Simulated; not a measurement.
# C5H12O: results and run times by method

C5H12O has 18 atoms, and is taken here with a charge of +1 and with spin multiplicity 2. A run at the CCSD(T)/def2-TZVPP level (354 basis functions) took 2.5 min, on one NVIDIA H100 GPU and 2 threads of an AMD EPYC 7R13 (Zen 3). Every run below took under five minutes.

Neighbour distances: C–O 1.41 Å, C–C 1.52 Å, O–H 0.96 Å, C–H 1.09 to 1.10 Å. Single points, run with an electronic-structure code. Settings: unrestricted. Hardware for each run: one NVIDIA H100 GPU and 2 threads of an AMD EPYC 7R13 (Zen 3).

| Method | Basis | Energy (hartree) | Correlation energy (hartree) | Wall time | Notes |
| --- | --- | --- | --- | --- | --- |
| PBE-D4 | def2-TZVPP (354 functions) | −272.38333 | – | 18 s |  |
| r²SCAN-D4 | def2-TZVPP (354 functions) | −272.57021 | – | 14 s |  |
| B3LYP-D4 | def2-TZVPP (354 functions) | −272.74937 | – | 15 s |  |
| PBE0-D4 | def2-TZVPP (354 functions) | −272.40285 | – | 8.5 s |  |
| ωB97M-V | def2-TZVPP (354 functions) | −272.56501 | – | 19 s |  |
| B2PLYP | def2-TZVPP (354 functions) | −272.46501 | – | 16 s | 6 frozen orbitals |
| MP2 | def2-QZVPP (702 functions) | −272.09804 | −1.13419 | 30 s | 6 frozen orbitals |
| CCSD(T) | def2-TZVPP (354 functions) | −272.13725 | −1.18617 | 2.5 min | 6 frozen orbitals |

No ratio to PBE-D4/def2-TZVPP is drawn for the higher levels, because of different settings or searches for a lower state.

The CCSD(T)/def2-TZVPP run was launched with `dft run in.yaml --threads 2 --pin off --events-out ev --progress --plain --max-ram 22528MiB --backend cuda --devices 0, --max-vram 18GiB`.

Times are wall-clock times, each measured once on a shared host, where other jobs can slow it. Other jobs may have used the GPU too. The times of the program are those of a development build of December 2026. Unless noted, its times include a search for a lower state from other starts. The results hold for the settings shown, and need not be converged.
